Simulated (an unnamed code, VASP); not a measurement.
Timings for Sr3CdO4: PBEsol and r²SCAN

The system is a crystal of composition Sr3CdO4. A relaxation of cell and atoms at the r²SCAN+rVV10 level (8 atoms, 6×6×6 k mesh) finished in 18 s in the unnamed code, on 4 threads of an Arm Neoverse V2.

Starting cell: 8 atoms, space group I-43m, edges of 5.335 Å, angles of 109.5°, 14.61 Å³ per atom. Relaxation of cell and atoms, run with the unnamed code. Settings: plane waves to 500 eV with PAW; a 6×6×6 k mesh; no spin polarisation. r²SCAN+rVV10 took 18 s on 4 threads of an Arm Neoverse V2. Result: relaxed volume 14.69 Å³/atom, gap 3.07 eV.

The cell is the same as at the start above. Single point with forces and stress, computed with VASP 6.6.1. Settings: plane waves to 600 eV with PAW (Cd, O, Sr_sv); a 6×6×6 k mesh; no spin polarisation; PBEsol with 1 MPI rank on an AMD EPYC (Zen 5). Result: gap 2.51 eV, pressure 0.9 GPa, largest force 0.083 eV/Å.

The r²SCAN+rVV10 run was launched with:
    dft run input.yaml --threads 4 --pin off --max-ram 4608MiB --backend cpu --events-out ev --progress --plain --runs-dir out

Times are wall-clock times, each measured once on a shared host, where other jobs can slow it. The times of the unnamed code are those of a development build of December 2026. Gaps are read on the k mesh, which can miss the band edges. Results belong to these settings; their convergence is not shown here.
